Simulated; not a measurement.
# C4H6BClSi: results and run times by method

C4H6BClSi (SMILES BC1=C[SiH2]C=C1Cl) has 13 atoms, and is taken here as neutral and with spin multiplicity 1. A run at the r²SCAN-D4/def2-SVP level (136 basis functions) finished in 9.1 s, on 2 threads of an Intel Xeon at 2.5 GHz (Skylake/Cascade Lake). Every run below took under ten seconds.

Neighbour distances include: C–Cl 1.73 Å, Si–C 1.88 to 1.89 Å, C–C 1.34 to 1.48 Å, B–C 1.55 Å. Single points, run with an electronic-structure code. Each run used 2 threads of an Intel Xeon at 2.5 GHz (Skylake/Cascade Lake).
- r²SCAN-D4 (def2-SVP, 136 functions; no search from other starts): 9.1 s; energy −929.98062 hartree, HOMO–LUMO gap 2.77 eV
- HF (STO-3G, 49 functions): 2.8 s; energy −917.61894 hartree

No cost ratio is given, since the runs differ in settings. A busy host probably lengthened the run of HF/STO-3G.

The r²SCAN-D4/def2-SVP run was launched with `dft run input.yaml --threads 2 --pin off --max-ram 5220MiB --events-out events.jsonl --progress --plain --runs-dir runs`.

Each time is the wall time of a single run on a host shared with other jobs, which makes it rough. The program was a development build of December 2026, and later builds may differ in speed. Unless noted, its times include a search for a lower state from other starts. Results belong to these settings; their convergence is not shown here.
